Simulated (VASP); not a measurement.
# What PBE and r²SCAN cost for Mg3P2O8

The system is a periodic cell of composition Mg3P2O8. A run at the r²SCAN level (26 atoms, 5×3×3 k mesh) needed 6.7 min in VASP, on one NVIDIA H100 GPU and 1 MPI rank on an AMD EPYC 7R13 (Zen 3). Every run below took under ten minutes.

Cell: 26 atoms, space group P2_1/c, edges of 5.080, 8.191 and 8.834 Å, angles of 90°, 121° and 90°, 12.12 Å³ per atom. Single points with forces, stress and field gradients, run with VASP 6.6.1. Settings: plane waves to 520 eV with PAW (Mg, O, P); a 5×3×3 k mesh.

| Method | Gap (eV) | Pressure (GPa) | Largest force (eV/Å) | Wall time | Hardware | Notes |
| --- | --- | --- | --- | --- | --- | --- |
| LDA | 5.11 | −3.2 | 0.259 | 3.6 min | 1 × NVIDIA H100 + 1 MPI rank, AMD EPYC 7R13 (Zen 3) | no spin polarisation |
| PBE | 5.36 | 5.4 | 0.620 | 5.6 min | 1 × NVIDIA H100 + 4 MPI ranks, AMD EPYC 7R13 (Zen 3) | spin-polarised; also populations |
| r²SCAN | 5.95 | −0.2 | 0.101 | 6.7 min | 1 × NVIDIA H100 + 1 MPI rank, AMD EPYC 7R13 (Zen 3) | no spin polarisation |

No ratio to PBE is drawn for r²SCAN, since the runs differ in hardware and settings. The gap is 0.84 eV wider with r²SCAN than with LDA. The time of r²SCAN includes a first step with PBE, which took 83 s. A busy host probably lengthened the runs of PBE and r²SCAN.

Each step of the r²SCAN run was launched with `mpirun -np 1 vasp_std > vasp.out`.

Each time is the wall time of a single run on a host shared with other jobs, which makes it rough. Other jobs may have used the GPU too. Gaps are read on the k mesh, which can miss the band edges. The results hold for the settings shown, and need not be converged.
